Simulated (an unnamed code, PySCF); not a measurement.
C4H4N2O at 4 levels of theory: results, times and hardware

C4H4N2O (SMILES O=Cc1cnc[nH]1) has 11 atoms, and is taken here as neutral and with spin multiplicity 1. A run at the CCSD(T)/def2-SVP level (118 basis functions) took 40 s in the unnamed code, on 2 threads of an Intel Xeon at 2.5 GHz (Skylake/Cascade Lake).

Neighbour distances include: C–O 1.22 Å, C–N 1.32 to 1.38 Å, C–C 1.39 to 1.45 Å, N–H 1.02 Å. Single points, computed with the unnamed code. Each one ran with 2 threads of an Intel Xeon at 2.5 GHz (Skylake/Cascade Lake).

Method   Basis                       Energy (hartree)  Correlation energy (hartree)  Wall time  Notes
MP2      def2-TZVPP (273 functions)  −338.93277        −1.25255                      25 s       7 frozen orbitals
CCSD(T)  def2-SVP (118 functions)    −338.38141        −1.08871                      40 s       7 frozen orbitals

No ratio is drawn from the two times, since the runs differ in settings.

Another geometry was used too. Neighbour distances include: C–O 1.21 Å, C–N 1.31 to 1.38 Å, C–C 1.39 to 1.44 Å, N–H 1.01 Å. NMR calculation, run with PySCF 2.14.0 (with in-house routines). Settings: pcSseg-1 (139 functions); density fitting; PBE0. Result: mean C shielding 37.4 ppm, mean H shielding 23.11 ppm, HOMO–LUMO gap 5.67 eV.

Neighbour distances include: C–O 1.21 Å, C–N 1.31 to 1.38 Å, C–C 1.39 to 1.44 Å, N–H 1.01 Å. Single point, run with the unnamed code. Settings: def2-SVP (118 functions); no search from other starts. r²SCAN-D4 took 4.8 s on 2 threads of an Intel Xeon at 2.5 GHz (Skylake/Cascade Lake). Result: energy −339.11168 hartree, HOMO–LUMO gap 3.73 eV.

The CCSD(T)/def2-SVP run was launched with:
    dft run input.yaml --threads 2 --pin off --max-ram 5220MiB --events-out events.jsonl --progress --plain --runs-dir runs

Each time is the wall time of a single run on a host shared with other jobs, which makes it rough. The unnamed code was a development build of December 2026, and later builds may differ in speed. Unless noted, its times include a search for a lower state from other starts. The results hold for the settings shown, and need not be converged.
